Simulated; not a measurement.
What r²SCAN and CCSD(T) cost for C6H8N2

C6H8N2 (SMILES CC1=NCC(=N)C=C1) has 16 atoms, and is taken here as neutral and with spin multiplicity 1. A run at the CCSD(T)/def2-SVP level (152 basis functions) needed 93 s, on 2 threads of an Arm Neoverse V2. Every run below took under five minutes.

Neighbour distances: C–N 1.28 to 1.44 Å, C–C 1.35 to 1.52 Å, N–H 1.03 Å, C–H 1.10 to 1.11 Å. Single points, run with an electronic-structure code. Each one ran with 2 threads of an Arm Neoverse V2.

Method   Basis                       Energy (hartree)  Correlation energy (hartree)  Wall time  Notes
MP2      def2-TZVPP (360 functions)  −342.20984        −1.36162                      23 s       8 frozen orbitals
CCSD(T)  def2-SVP (152 functions)    −341.69241        −1.22552                      93 s       8 frozen orbitals

No ratio is drawn from the two times, since the runs differ in settings.

Another geometry was used too. Neighbour distances: C–N 1.27 to 1.42 Å, C–C 1.34 to 1.51 Å, N–H 1.02 Å, C–H 1.08 to 1.10 Å. Single point, run with an electronic-structure code. Settings: def2-SVP (152 functions); no search from other starts. r²SCAN-D4 took 4.2 s on 2 threads of an Arm Neoverse V2. Result: energy −342.46095 hartree, HOMO–LUMO gap 2.70 eV.

The CCSD(T)/def2-SVP run was launched with:
    dft run input.yaml --threads 2 --pin off --max-ram 5220MiB --events-out events.jsonl --progress --plain --runs-dir runs

Times are wall-clock times, each measured once on a shared host, where other jobs can slow it. The times of the program are those of a development build of December 2026. Unless noted, its times include a search for a lower state from other starts. Results belong to these settings; their convergence is not shown here.
